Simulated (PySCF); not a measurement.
# What TPSS and ωB97X cost for C3H7Si

C3H7Si (SMILES CC=[Si+]C) has 11 atoms, and is taken here with a charge of +1 and with spin multiplicity 1. A run at the ωB97X-D3(BJ)/def2-TZVP level (172 basis functions) took 5.9 s in PySCF, on 1 thread of an Arm Neoverse V1. Every run below took under ten seconds.

Neighbour distances: Si–C 1.76 to 1.85 Å, C–C 1.48 Å, C–H 1.10 to 1.11 Å. Single points, computed with PySCF 2.14.0 (with in-house routines). Settings: density fitting. Each run used 1 thread of an Arm Neoverse V1.
- TPSS (6-31+G*, 90 functions): 8.9 s; energy −407.69638 hartree, HOMO–LUMO gap 2.34 eV
- ωB97X-D3(BJ) (def2-TZVP, 172 functions): 5.9 s; energy −407.79631 hartree, HOMO–LUMO gap 8.05 eV

No cost ratio is given, since the runs differ in settings.

Each time is the wall time of a single run on a shared host, where other jobs can slow it. The results hold for the settings shown, and need not be converged.
